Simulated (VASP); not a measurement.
# Timings for NaFeSe3: RPBE and r²SCAN

The system is a crystal of composition NaFeSe3. A run at the r²SCAN level (10 atoms, 5×5×2 k mesh) took 12 min in VASP, with 1 MPI rank on an AMD EPYC (Zen 5).

Cell: 10 atoms, space group Cmcm, edges of 3.779, 6.431 and 8.982 Å, angles of 90°, 90° and 72.9°, 20.86 Å³ per atom. Single points with forces and stress, computed with VASP 6.6.1. Settings: a 5×5×2 k mesh.

| Method | Basis | Gap (eV) | Pressure (GPa) | Largest force (eV/Å) | Wall time | Hardware | Notes |
| --- | --- | --- | --- | --- | --- | --- | --- |
| RPBE | PAW (Fe, Na_pv, Se), 600 eV | none | 0.0 | 0.892 | 12 min | 1 MPI rank, Intel Xeon | spin-polarised; also populations and fields on a grid |
| r²SCAN | PAW (Fe, Na_pv, Se), 660 eV | none | −6.3 | 1.253 | 12 min | 1 MPI rank, AMD EPYC (Zen 5) | no spin polarisation |

No cost ratio is given, since the runs differ in hardware and settings. The forces show that the atoms are well away from equilibrium. The time of r²SCAN includes a first step with PBE, which took 4.0 min.

Each step of the r²SCAN run was launched with `mpirun -np 1 vasp_std > vasp.out`.

Each time is the wall time of a single run on a host shared with other jobs, which makes it rough. Results belong to these settings; their convergence is not shown here.
